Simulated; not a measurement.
# CH4Al: results and run times by method

CH4Al has 6 atoms, and is taken here with a charge of −1 and with spin multiplicity 1. A run at the r²SCAN-D4/def2-SVPD level (76 basis functions) needed 2.9 s, on 1 thread of an Intel Xeon at 2.5 GHz (Skylake/Cascade Lake).

Neighbour distances: Al–C 2.11 Å, C–H 1.11 Å. No bond of normal length joins CH3Al and H, which come within 2.01 Å. Single points, run with an electronic-structure code. Each one ran with 1 thread of an Intel Xeon at 2.5 GHz (Skylake/Cascade Lake).

| Method | Basis | Energy (hartree) | Wall time | Notes |
| --- | --- | --- | --- | --- |
| r²SCAN-D4 | def2-SVPD (76 functions) | −282.74066 | 2.9 s | no search from other starts |
| HF | STO-3G (18 functions) | −278.41604 | 0.32 s |  |

No ratio is drawn from the two times, since the runs differ in settings.

The r²SCAN-D4/def2-SVPD run was launched with `dft run input.yaml --threads 1 --pin off --max-ram 2610MiB --events-out events.jsonl --progress --plain --runs-dir runs`.

Times are wall-clock times, each measured once on a host shared with other jobs, which makes it rough. The times of the program are those of a development build of December 2026. Unless noted, its times include a search for a lower state from other starts. The results hold for the settings shown, and need not be converged.
